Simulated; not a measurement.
# The cost of calculations on TiH3O3F

TiH3O3F has 8 atoms, and is taken here as neutral and with spin multiplicity 1. A run at the B3LYP-D4/def2-SVP level (102 basis functions) needed 5.9 s, on 1 thread of an Arm Neoverse V1. Every run below took under a minute.

Neighbour distances: Ti–F 1.76 Å, Ti–O 1.78 to 1.79 Å, Ti–H 2.36 Å, O–H 0.96 to 0.97 Å. Single point with forces, computed with an electronic-structure code. Settings: def2-SVP (102 functions). B3LYP-D4 took 5.9 s on 1 thread of an Arm Neoverse V1. Result: energy −1176.68028 hartree, dipole 4.23 D.

Neighbour distances at the start: Ti–F 1.93 Å, Ti–O 1.91 to 1.93 Å, Ti–H 2.37 Å, O–H 1.00 to 1.03 Å. Geometry optimisation, computed with an electronic-structure code. Settings: def2-SVP (102 functions). PBE-D4 took 20 s on 4 threads of an Arm Neoverse V1. Result: energy −1176.13494 hartree, dipole 2.13 D.

The B3LYP-D4 run was launched with `dft run input.yaml --threads 1 --pin off --max-ram 2560MiB --backend cpu --events-out ev --progress --plain --runs-dir out`.

Times are wall-clock times, each measured once on a host shared with other jobs, which makes it rough. The times of the program are those of a development build of December 2026. Unless noted, its times include a search for a lower state from other starts. Results belong to these settings; their convergence is not shown here.
